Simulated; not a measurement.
# Cs3Pb2SnBr9: results and run times by method

The system is an interface cell of composition Cs3Pb2SnBr9. A run at the HSE06 level (15 atoms, 4×4×1 k mesh) took 2.7 min, on 7 threads of an Arm Neoverse V2. Every run below took under five minutes.

Cell: 15 atoms, edges of 5.882, 5.882 and 17.335 Å, angles of 90°. Single points with forces, populations and analysis of states, computed with an electronic-structure code. Settings: a 4×4×1 k mesh; no spin polarisation. Each one ran with 7 threads of an Arm Neoverse V2.

| Method | Basis | Gap (eV) | Largest force (eV/Å) | Wall time |
| --- | --- | --- | --- | --- |
| r²SCAN | PAW, 500 eV | 1.55 | 0.010 | 10 s |
| HSE06 | PAW, 420 eV | 1.84 | 0.012 | 2.7 min |

No ratio is drawn from the two times, since the runs differ in settings.

The HSE06 run was launched with `dft run in.yaml --threads 7 --pin off --max-ram 13300MiB --runs-dir r --events-out ev --progress --plain`.

Each time is the wall time of a single run on a host shared with other jobs, which makes it rough. The program was a development build of December 2026, and later builds may differ in speed. Gaps lie between the cell's highest filled and lowest empty level on the k mesh. Results belong to these settings; their convergence is not shown here.
